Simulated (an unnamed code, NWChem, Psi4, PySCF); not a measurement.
How long does CCSD(T) take for InH2?

InH2 (SMILES [InH2]) has 3 atoms, and is taken here as neutral and with spin multiplicity 2. A run at the CCSD(T)/def2-TZVPP level (78 basis functions) took 9.6 s in the unnamed code, on 1 thread of an Arm Neoverse V2.

Neighbour distances: In–H 1.76 Å. Single points, run with the unnamed code. Settings: unrestricted. Each one ran with 1 thread of an Arm Neoverse V2.

Method    Basis                      Energy (hartree)  Correlation energy (hartree)  Wall time  Notes
PBE       def2-TZVPP (78 functions)  −191.26889        –                             3.9 s      core potential
SVWN5     def2-TZVPP (78 functions)  −190.93249        –                             2.4 s      core potential
r²SCAN    def2-TZVPP (78 functions)  −191.34279        –                             8.1 s      core potential
HF        def2-TZVPP (78 functions)  −190.32575        –                             1.7 s      core potential
HSE06     def2-TZVPP (78 functions)  −191.26822        –                             5.1 s      core potential
PBE0      def2-TZVPP (78 functions)  −191.26997        –                             4.8 s      core potential
ωB97M-V   def2-TZVPP (78 functions)  −191.20976        –                             32 s       core potential
PBE-QIDH  def2-TZVPP (78 functions)  −191.06131        –                             6.0 s      4 frozen orbitals; core potential
MP2       def2-TZVPP (78 functions)  −190.60229        −0.27654                      1.8 s      4 frozen orbitals; core potential
RPA@PBE   def2-TZVPP (78 functions)  −190.73575        −0.43433                      6.9 s      4 frozen orbitals; core potential
CCSD(T)   def2-TZVPP (78 functions)  −190.61902        −0.29327                      9.6 s      4 frozen orbitals; core potential
CCSDT     STO-3G (29 functions)      −5683.99737       −0.03890                      1.1 s      18 frozen orbitals
CCSDT(Q)  STO-3G (29 functions)      −5683.99738       −0.03891                      2.6 s      18 frozen orbitals
CCSDTQ    STO-3G (29 functions)      −5683.99738       −0.03891                      77 s       18 frozen orbitals
full CI   STO-3G (29 functions)      −5683.99737       –                             0.72 s     18 frozen orbitals

No ratio to PBE/def2-TZVPP is drawn for the higher levels, because of different settings or searches for a lower state. MP2/def2-TZVPP gives 94 % of the correlation energy of CCSD(T)/def2-TZVPP.

The geometry is the same as above. Single points, computed with PySCF 2.14.0. Settings: ccECP-cc-pVDZ (23 functions); unrestricted; core potential. Each one ran with 1 thread of an Arm Neoverse V1.

Method   Energy (hartree)  Correlation energy (hartree)  Dipole (D)
PBE      −3.07108          –                             0.34
r²SCAN   −3.06957          –                             0.25
B3LYP    −3.08156          –                             0.24
B2PLYP   −3.04229          –                             –
MP2      −3.00747          −0.05270                      –
CISD     −3.02366          −0.06889                      –
CCSD(T)  −3.02623          −0.07146                      –
CCSDT    −3.02666          −0.07189                      –

The geometry is the same as above. Single points, computed with Psi4 1.11. Settings: core potential.

Method      Basis                      Energy (hartree)  Correlation energy (hartree)  Dipole (D)  Hardware                                               Notes
B97-D3(BJ)  def2-SVPD (48 functions)   −191.65044        –                             0.47        1 thread, Intel Xeon Platinum 8259CL (Cascade Lake)    unrestricted; density fitting; also forces
r²SCAN      def2-SVP (36 functions)    −191.33343        –                             0.34        1 thread, AMD EPYC 9R45 (Zen 5)                        unrestricted; also forces
ωB97M-V     def2-QZVP (142 functions)  −191.21161        –                             0.46        1 thread, AMD EPYC 9R45 (Zen 5)                        unrestricted; density fitting
MP2         def2-SVP (36 functions)    −190.39716        −0.07897                      –           1 thread, Intel Xeon Platinum 8488C (Sapphire Rapids)  4 frozen orbitals; unrestricted
CCSD        def2-TZVPD (74 functions)  −190.60689        −0.28316                      –           1 thread, Intel Xeon 6975P-C (Granite Rapids)          4 frozen orbitals; restricted open-shell

No ratio to B97-D3(BJ)/def2-SVPD is drawn for the higher levels, since the runs differ in hardware and settings.

The geometry is the same as above. Single points, computed with NWChem 7.3.0. Settings: unrestricted. Hardware for each run: 1 thread of an Intel Xeon 6975P-C (Granite Rapids).

Method  Basis                       Energy (hartree)  Correlation energy (hartree)  Dipole (D)  Notes
SVWN5   def2-SVPD (48 functions)    −190.92307        –                             0.34        core potential; also forces
r²SCAN  def2-SVP (36 functions)     −191.33326        –                             0.34        core potential; also forces
B3LYP   def2-QZVPP (142 functions)  −191.34903        –                             0.50        core potential
MP2     def2-SVP (36 functions)     −190.39716        −0.07897                      –           4 frozen orbitals; core potential; also forces
CCSD    STO-3G (29 functions)       −5683.99670       −0.03823                      –           18 frozen orbitals

No ratio to SVWN5/def2-SVPD is drawn for the higher levels, since the runs differ in settings.

The CCSD(T)/def2-TZVPP run was launched with:
    dft run job.yaml --threads 1 --pin off --max-ram 2610MiB --events-out events.jsonl --progress --plain --runs-dir runs

Times are wall-clock times, each measured once on a shared host, where other jobs can slow it. The unnamed code was a development build of December 2026, and later builds may differ in speed. Unless noted, its times include a search for a lower state from other starts. The results hold for the settings shown, and need not be converged.
